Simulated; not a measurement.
# C5H11P2: results and run times by method

C5H11P2 (SMILES C#CC[PH+](P)CC) has 18 atoms, and is taken here with a charge of +1 and with spin multiplicity 1. A run at the CCSD(T)/def2-SVP level (161 basis functions) took 45 s, on 4 threads of an Arm Neoverse V1.

Neighbour distances include: P–P 2.22 Å, C–P 1.83 to 1.85 Å, C–C 1.21 to 1.53 Å, P–H 1.41 to 1.43 Å. Single points, computed with an electronic-structure code. Hardware for each run: 4 threads of an Arm Neoverse V1.

| Method | Basis | Energy (hartree) | Correlation energy (hartree) | Wall time | Notes |
| --- | --- | --- | --- | --- | --- |
| MP2 | def2-TZVPP (393 functions) | −878.16309 | −1.12609 | 15 s | 15 frozen orbitals |
| CCSD(T) | def2-SVP (161 functions) | −877.61728 | −1.03896 | 45 s | 15 frozen orbitals |

No cost ratio is given, since the runs differ in settings.

Another geometry was used too. Neighbour distances include: P–P 2.16 Å, C–P 1.82 to 1.84 Å, C–C 1.20 to 1.53 Å, P–H 1.39 to 1.40 Å. Single point, run with an electronic-structure code. Settings: def2-SVP (161 functions); no search from other starts. r²SCAN-D4 took 2.6 s on 4 threads of an Arm Neoverse V1. Result: energy −879.01092 hartree.

The CCSD(T)/def2-SVP run was launched with `dft run input.yaml --threads 4 --pin off --max-ram 7830MiB --events-out events.jsonl --progress --plain --runs-dir runs`.

Each time is the wall time of a single run on a shared host, where other jobs can slow it. The program was a development build of December 2026, and later builds may differ in speed. Unless noted, its times include a search for a lower state from other starts. The results hold for the settings shown, and need not be converged.
